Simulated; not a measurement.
# How long does HSE06 take for Ga33P31?

The system is a supercell of composition Ga33P31 with a charge of +2 per cell. A run at the HSE06 level (64 atoms, 1×1×1 shifted k mesh) finished in 33 s, on one NVIDIA GB300 GPU and 8 threads of an Arm Neoverse V2. Every run below took under a minute.

Cell: 64 atoms, edges of 10.877 Å, angles of 90°, 20.11 Å³ per atom. Single point with forces, populations and analysis of states, computed with an electronic-structure code. Settings: plane waves to 420 eV with PAW; a 1×1×1 shifted k mesh; no spin polarisation; symmetry off. HSE06 took 33 s on one NVIDIA GB300 GPU and 8 threads of an Arm Neoverse V2. Result: largest force 0.366 eV/Å.

At one k point in this cell, the results of HSE06 may be off.

Starting cell: 64 atoms, edges of 10.877 Å, angles of 90°, 20.11 Å³ per atom. Its atoms' positions may differ from those above. Relaxation of the atoms, computed with an electronic-structure code. Further output: populations. Settings: plane waves to 420 eV with PAW; a 1×1×1 shifted k mesh; no spin polarisation; symmetry off. PBEsol took 6.8 s on one NVIDIA GB300 GPU and 8 threads of an Arm Neoverse V2. Result: gap 0.74 eV.

The HSE06 run was launched with `dft run in.yaml --threads 8 --pin off --max-ram 118750MiB --runs-dir r --events-out ev --progress --plain --backend cuda --devices 0,`.

Each time is the wall time of a single run on a host shared with other jobs, which makes it rough. Other jobs may have used the GPU too. The program was a development build of December 2026, and later builds may differ in speed. Gaps lie between the cell's highest filled and lowest empty level on the k mesh. Results belong to these settings; their convergence is not shown here.
